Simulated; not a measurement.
# BSnH4OCl at 2 levels of theory: results, times and hardware

BSnH4OCl has 8 atoms, and is taken here as neutral and with spin multiplicity 1. A run at the r²SCAN-D4/def2-SVP level (92 basis functions) took 5.4 s, on 1 thread of an Intel Xeon at 2.5 GHz (Skylake/Cascade Lake). Every run below took under ten seconds.

Neighbour distances include: Sn–Cl 2.37 Å, B–O 1.33 Å, Sn–H 1.93 Å, O–H 0.96 Å. No bond of normal length joins BH3O and SnHCl, which come within 2.59 Å. Single points, computed with an electronic-structure code. Each one ran with 1 thread of an Intel Xeon at 2.5 GHz (Skylake/Cascade Lake).

| Method | Basis | Energy (hartree) | HOMO–LUMO gap (eV) | Wall time | Notes |
| --- | --- | --- | --- | --- | --- |
| r²SCAN-D4 | def2-SVP (92 functions) | −776.81214 | 3.34 | 5.4 s | no search from other starts; core potential |
| HF | STO-3G (50 functions) | −6518.48060 | – | 1.8 s |  |

No cost ratio is given, since the runs differ in settings.

The r²SCAN-D4/def2-SVP run was launched with `dft run input.yaml --threads 1 --pin off --max-ram 2610MiB --events-out events.jsonl --progress --plain --runs-dir runs`.

Each time is the wall time of a single run on a host shared with other jobs, which makes it rough. The times of the program are those of a development build of December 2026. Unless noted, its times include a search for a lower state from other starts. The results hold for the settings shown, and need not be converged.
